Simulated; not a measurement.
# The cost of calculations on AuAgCd2

The system is a crystal of composition AuAgCd2. A relaxation of cell and atoms at the r²SCAN level (4 atoms, 12×12×12 k mesh) needed 99 s, on 1 thread of an Arm Neoverse V2. Every run below took under five minutes.

Starting cell: 4 atoms, space group Fm-3m, edges of 4.742 Å, angles of 60°, 18.85 Å³ per atom. Relaxations of cell and atoms, run with an electronic-structure code. Settings: a 12×12×12 k mesh; no spin polarisation.

| Method | Basis | Relaxed volume (Å³/atom) | Gap (eV) | Wall time | Hardware |
| --- | --- | --- | --- | --- | --- |
| PBE | PAW, 420 eV | 19.38 | none | 42 s | 1 thread, Intel Xeon Platinum 8375C (Ice Lake) |
| r²SCAN | PAW, 500 eV | 18.73 | none | 99 s | 1 thread, Arm Neoverse V2 |

No cost ratio is given, since the runs differ in hardware and settings.

The r²SCAN run was launched with `dft run input.yaml --threads 1 --pin off --max-ram 2560MiB --backend cpu --events-out ev --progress --plain --runs-dir out`.

Each time is the wall time of a single run on a shared host, where other jobs can slow it. The program was a development build of December 2026, and later builds may differ in speed. Results belong to these settings; their convergence is not shown here.
